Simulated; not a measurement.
# The cost of calculations on C4H2N

C4H2N (SMILES C#CC#C[NH-]) has 7 atoms, and is taken here with a charge of −1 and with spin multiplicity 1. A run at the CCSD(T)/def2-SVPD level (116 basis functions) needed 12 s, on 2 threads of an Arm Neoverse V1.

Neighbour distances: C–N 1.28 Å, C–C 1.26 to 1.34 Å, N–H 1.02 Å, C–H 1.08 Å. Single points, run with an electronic-structure code. Each run used 2 threads of an Arm Neoverse V1.

| Method | Basis | Energy (hartree) | Correlation energy (hartree) | Wall time | Notes |
| --- | --- | --- | --- | --- | --- |
| MP2 | def2-TZVPPD (219 functions) | −207.85797 | −0.83392 | 9.6 s | 5 frozen orbitals |
| CCSD(T) | def2-SVPD (116 functions) | −207.55904 | −0.76567 | 12 s | 5 frozen orbitals |

No cost ratio is given, since the runs differ in settings.

Another geometry was used too. Neighbour distances: C–N 1.28 Å, C–C 1.22 to 1.34 Å, N–H 1.02 Å, C–H 1.06 Å. Single point, run with an electronic-structure code. Settings: def2-SVPD (116 functions); no search from other starts. r²SCAN-D4 took 1.6 s on 2 threads of an Arm Neoverse V1. Result: energy −208.01196 hartree.

The CCSD(T)/def2-SVPD run was launched with `dft run input.yaml --threads 2 --pin off --max-ram 4350MiB --events-out events.jsonl --progress --plain --runs-dir runs`.

Times are wall-clock times, each measured once on a shared host, where other jobs can slow it. The program was a development build of December 2026, and later builds may differ in speed. Unless noted, its times include a search for a lower state from other starts. The results hold for the settings shown, and need not be converged.
